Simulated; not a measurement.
Timings for C4H4ClFSi: r²SCAN, CCSD(T) and more

C4H4ClFSi (SMILES F[SiH]1C=CC=C1Cl) has 11 atoms, and is taken here as neutral and with spin multiplicity 1. A run at the CCSD(T)/def2-SVP level (126 basis functions) took 17 s, on 2 threads of an Intel Xeon Platinum 8488C (Sapphire Rapids). Every run below took under a minute.

Neighbour distances include: C–Cl 1.71 Å, Si–F 1.62 Å, Si–C 1.86 to 1.88 Å, C–C 1.35 to 1.48 Å. Single points, computed with an electronic-structure code. Each run used 2 threads of an Intel Xeon Platinum 8488C (Sapphire Rapids).

Method   Basis                       Energy (hartree)  Correlation energy (hartree)  Wall time  Notes
MP2      def2-TZVPP (295 functions)  −1003.00101       −1.17367                      11 s       15 frozen orbitals
CCSD(T)  def2-SVP (126 functions)    −1002.26682       −1.00631                      17 s       15 frozen orbitals

No ratio is drawn from the two times, since the runs differ in settings.

Another geometry was used too. Neighbour distances include: C–Cl 1.71 Å, Si–F 1.61 Å, Si–C 1.88 to 1.91 Å, C–C 1.34 to 1.46 Å. Single point, computed with an electronic-structure code. Settings: def2-SVP (126 functions); no search from other starts. r²SCAN-D4 took 1.8 s on 2 threads of an Intel Xeon Platinum 8488C (Sapphire Rapids). Result: energy −1003.77007 hartree, HOMO–LUMO gap 2.90 eV.

The CCSD(T)/def2-SVP run was launched with:
    dft run input.yaml --threads 2 --pin off --max-ram 5220MiB --events-out events.jsonl --progress --plain --runs-dir runs

Times are wall-clock times, each measured once on a shared host, where other jobs can slow it. The times of the program are those of a development build of December 2026. Unless noted, its times include a search for a lower state from other starts. The results hold for the settings shown, and need not be converged.
